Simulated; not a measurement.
# CrO2: results and run times by method

CrO2 has 3 atoms, and is taken here with a charge of +1 and with spin multiplicity 2. A run at the RPA@PBE/def2-SVP level (59 basis functions) needed 30 s, on 1 thread of an AMD EPYC 7R13 (Zen 3). Every run below took under a minute.

Neighbour distances: Cr–O 1.59 Å. Single points, run with an electronic-structure code. Settings: def2-SVP (59 functions); unrestricted. Each run used 1 thread of an AMD EPYC 7R13 (Zen 3).

| Method | Energy (hartree) | Correlation energy (hartree) | Wall time | Notes |
| --- | --- | --- | --- | --- |
| PBE | −1193.94349 | – | 20 s |  |
| r²SCAN | −1194.19719 | – | 23 s |  |
| HF | −1192.35210 | – | 13 s |  |
| B3LYP | −1194.27887 | – | 25 s |  |
| PBE0 | −1193.87843 | – | 25 s |  |
| ωB97M-V | −1194.13128 | – | 49 s |  |
| B2PLYP | −1193.83631 | – | 57 s | 11 frozen orbitals |
| RPA@PBE | −1193.08016 | −1.01310 | 30 s | 11 frozen orbitals |

No ratio to PBE is drawn for the higher levels, because of searches for a lower state. ⟨S²⟩ of the unrestricted determinant reaches 2.65, against 0.75 for a pure spin state.

The RPA@PBE run was launched with `dft run in.yaml --threads 1 --pin off --events-out ev --progress --plain --max-ram 4096MiB --backend cpu`.

Each time is the wall time of a single run on a host shared with other jobs, which makes it rough. The program was a development build of December 2026, and later builds may differ in speed. Unless noted, its times include a search for a lower state from other starts. The results hold for the settings shown, and need not be converged.
